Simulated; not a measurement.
The cost of calculations on CH2BrI

CH2BrI (SMILES [CH2-][I+]Br) has 5 atoms, and is taken here as neutral and with spin multiplicity 1. A run at the CCSD(T)/def2-TZVPP level (157 basis functions) took 67 s, on 2 threads of an Intel Xeon Platinum 8259CL (Cascade Lake). Every run below took under five minutes.

Neighbour distances: I–Br 2.80 Å, C–I 1.97 Å, C–H 1.08 Å. Single points, run with an electronic-structure code. Settings: core potential. Hardware for each run: 2 threads of an Intel Xeon Platinum 8259CL (Cascade Lake).

Method   Basis                       Energy (hartree)  Correlation energy (hartree)  HOMO–LUMO gap (eV)  Dipole (D)  Wall time  Notes
PBE0     def2-TZVPD (171 functions)  −2910.77485       –                             3.50                4.47        5.4 s      also forces
CCSD(T)  def2-TZVPP (157 functions)  −2909.00037       −0.98905                      –                   –           67 s       14 frozen orbitals

No ratio is drawn from the two times, since the runs differ in settings.

Another geometry was used too. Neighbour distances: I–Br 2.77 Å, C–I 1.99 Å, C–H 1.07 Å. Single point, run with an electronic-structure code. Settings: def2-SVP (82 functions); no search from other starts; core potential. r²SCAN-D4 took 1.2 s on 2 threads of an Intel Xeon Platinum 8259CL (Cascade Lake). Result: energy −2910.82262 hartree.

The CCSD(T)/def2-TZVPP run was launched with:
    dft run input.yaml --threads 2 --pin off --max-ram 4350MiB --events-out events.jsonl --progress --plain --runs-dir runs

Times are wall-clock times, each measured once on a host shared with other jobs, which makes it rough. The program was a development build of December 2026, and later builds may differ in speed. Unless noted, its times include a search for a lower state from other starts. The results hold for the settings shown, and need not be converged.
